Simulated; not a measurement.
# Timings for GaAlNH4Cl: r²SCAN, CCSD(T) and more

GaAlNH4Cl has 8 atoms, and is taken here as neutral and with spin multiplicity 1. A run at the CCSD(T)/def2-SVP level (102 basis functions) needed 3.9 s, on 2 threads of an Intel Xeon 6975P-C (Granite Rapids). Every run below took under ten seconds.

Neighbour distances include: Ga–Cl 2.61 Å, Ga–N 2.18 Å, Al–Cl 2.30 Å, Al–N 1.95 Å. Single points, computed with an electronic-structure code. Each one ran with 2 threads of an Intel Xeon 6975P-C (Granite Rapids).

| Method | Basis | Energy (hartree) | Correlation energy (hartree) | HOMO–LUMO gap (eV) | Dipole (D) | Wall time | Notes |
| --- | --- | --- | --- | --- | --- | --- | --- |
| PBE0 | def2-TZVPD (216 functions) | −2684.22656 | – | 5.16 | 4.18 | 5.1 s | also forces |
| MP2 | def2-TZVPP (219 functions) | −2682.32601 | −0.70552 | – | – | 3.6 s | 20 frozen orbitals |
| CCSD(T) | def2-SVP (102 functions) | −2681.69313 | −0.62675 | – | – | 3.9 s | 20 frozen orbitals |

No ratio to PBE0/def2-TZVPD is drawn for MP2/def2-TZVPP or CCSD(T)/def2-SVP, since the runs differ in settings.

Another geometry was used too. Neighbour distances include: Ga–Cl 2.46 Å, Ga–N 2.36 Å, Al–Cl 2.16 Å, Al–N 1.93 Å. Single point, run with an electronic-structure code. Settings: def2-SVP (102 functions); no search from other starts. r²SCAN-D4 took 0.98 s on 2 threads of an Intel Xeon 6975P-C (Granite Rapids). Result: energy −2684.15613 hartree, HOMO–LUMO gap 3.86 eV.

The CCSD(T)/def2-SVP run was launched with `dft run input.yaml --threads 2 --pin off --max-ram 4350MiB --events-out events.jsonl --progress --plain --runs-dir runs`.

Each time is the wall time of a single run on a shared host, where other jobs can slow it. The program was a development build of December 2026, and later builds may differ in speed. Unless noted, its times include a search for a lower state from other starts. Results belong to these settings; their convergence is not shown here.
